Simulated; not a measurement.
# Sr2O3: results and run times by method

Sr2O3 has 5 atoms, and is taken here as neutral and with spin multiplicity 5, which need not be its ground state. A run at the RPA@PBE/def2-TZVP level (159 basis functions) finished in 4.8 s, on 4 threads of an Arm Neoverse V2, building on an earlier run. Every run below took under ten seconds.

Neighbour distances: Sr–Sr 3.82 Å, Sr–O 2.32 Å. Single points, computed with an electronic-structure code. Settings: def2-TZVP (159 functions); unrestricted; no search from other starts; core potential; started from an earlier run. Each run used 4 threads of an Arm Neoverse V2.

| Method | Energy (hartree) | Correlation energy (hartree) | Wall time | Notes |
| --- | --- | --- | --- | --- |
| LDA | −285.36013 | – | 1.2 s |  |
| PBE-D4 | −286.94191 | – | 2.6 s |  |
| r²SCAN-D4 | −287.08332 | – | 7.0 s |  |
| HF | −285.38955 | – | 4.2 s |  |
| HSE06-D4 | −286.87409 | – | 8.0 s |  |
| PBE0-D4 | −286.88460 | – | 8.0 s |  |
| PBE-QIDH | −286.70675 | – | 8.5 s | 3 frozen orbitals |
| MP2 | −286.30455 | −0.91499 | 3.2 s | 3 frozen orbitals |
| RPA@PBE | −286.84387 | −1.62507 | 4.8 s | 3 frozen orbitals |

No ratio to PBE-D4 is drawn for the higher levels, because of a start from an earlier run.

The RPA@PBE run was launched with `dft run in.yaml --threads 4 --pin off --events-out ev --progress --plain --max-ram 3916MiB`.

Each time is the wall time of a single run on a shared host, where other jobs can slow it. The times of the program are those of a development build of December 2026. Results belong to these settings; their convergence is not shown here.
